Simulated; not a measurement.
# The cost of calculations on Rb3OCl

The system is a crystal of composition Rb3OCl. A run at the r²SCAN level (20 atoms, 3×3×3 k mesh) took 95 s, on 1 thread of an Arm Neoverse V2. Every run below took under five minutes.

Cell: 20 atoms, space group Pnma, edges of 7.738, 10.959 and 7.719 Å, angles of 90°, 32.73 Å³ per atom. Single points with forces, stress, populations and field gradients, run with an electronic-structure code. Settings: a 3×3×3 k mesh; no spin polarisation. Each run used 1 thread of an Arm Neoverse V2.
- PBE (plane waves to 420 eV with PAW): 47 s; gap 0.66 eV, pressure 0.0 GPa, largest force 0.065 eV/Å
- r²SCAN (plane waves to 500 eV with PAW): 95 s; gap 0.99 eV, pressure −0.8 GPa, largest force 0.083 eV/Å

No ratio is drawn from the two times, since the runs differ in settings.

The r²SCAN run was launched with `dft run input.yaml --threads 1 --pin off --max-ram 2560MiB --backend cpu --events-out ev --progress --plain --runs-dir out`.

Times are wall-clock times, each measured once on a host shared with other jobs, which makes it rough. The times of the program are those of a development build of December 2026. Gaps are read on the k mesh, which can miss the band edges. Results belong to these settings; their convergence is not shown here.
